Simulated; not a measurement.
Timings for CH4AlMg: HF and r²SCAN

CH4AlMg has 7 atoms, and is taken here as neutral and with spin multiplicity 2. A run at the r²SCAN-D4/def2-SVP level (70 basis functions) needed 4.8 s, on 1 thread of an Arm Neoverse V1. Every run below took under ten seconds.

Neighbour distances include: Mg–Al 2.83 Å, Al–C 1.87 Å, Mg–C 2.16 Å, Al–H 1.63 Å. No bond of normal length joins CH2AlMg, H and H, which come within 0.82 Å. Single points, run with an electronic-structure code. Settings: unrestricted. Hardware for each run: 1 thread of an Arm Neoverse V1.

Method     Basis                    Energy (hartree)  Wall time  Notes
r²SCAN-D4  def2-SVP (70 functions)  −482.54305        4.8 s      no search from other starts
HF         STO-3G (27 functions)    −475.54736        0.40 s

No cost ratio is given, since the runs differ in settings. ⟨S²⟩ of the unrestricted determinant reaches 1.04, against 0.75 for a pure spin state.

The r²SCAN-D4/def2-SVP run was launched with:
    dft run input.yaml --threads 1 --pin off --max-ram 2610MiB --events-out events.jsonl --progress --plain --runs-dir runs

Times are wall-clock times, each measured once on a shared host, where other jobs can slow it. The times of the program are those of a development build of December 2026. Unless noted, its times include a search for a lower state from other starts. Results belong to these settings; their convergence is not shown here.
